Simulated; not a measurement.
# CH7AlGaN: results and run times by method

CH7AlGaN has 11 atoms, and is taken here with a charge of −1 and with spin multiplicity 2. A run at the MP2/pcseg-2 level (235 basis functions) took 40 s, on 4 threads of an Arm Neoverse V2. Every run below took under ten minutes.

Neighbour distances include: Ga–N 1.84 Å, Al–N 1.79 Å, Al–C 1.95 Å, Ga–H 1.56 to 1.57 Å. Single points with forces, run with an electronic-structure code. Settings: unrestricted. Hardware for each run: 4 threads of an Arm Neoverse V2.
- r²SCAN50 (ANO-RCC-VTZP, 235 functions): 6.8 min; energy −2283.73140 hartree
- MP2 (pcseg-2, 235 functions; 16 frozen orbitals): 40 s; energy −2262.26218 hartree, correlation energy −0.64822 hartree

No ratio is drawn from the two times, since the runs differ in settings.

The MP2/pcseg-2 run was launched with `dft run in.yaml --threads 4 --pin off --events-out ev --progress --plain --max-ram 10444MiB`.

Times are wall-clock times, each measured once on a shared host, where other jobs can slow it. The program was a development build of December 2026, and later builds may differ in speed. Unless noted, its times include a search for a lower state from other starts. Results belong to these settings; their convergence is not shown here.
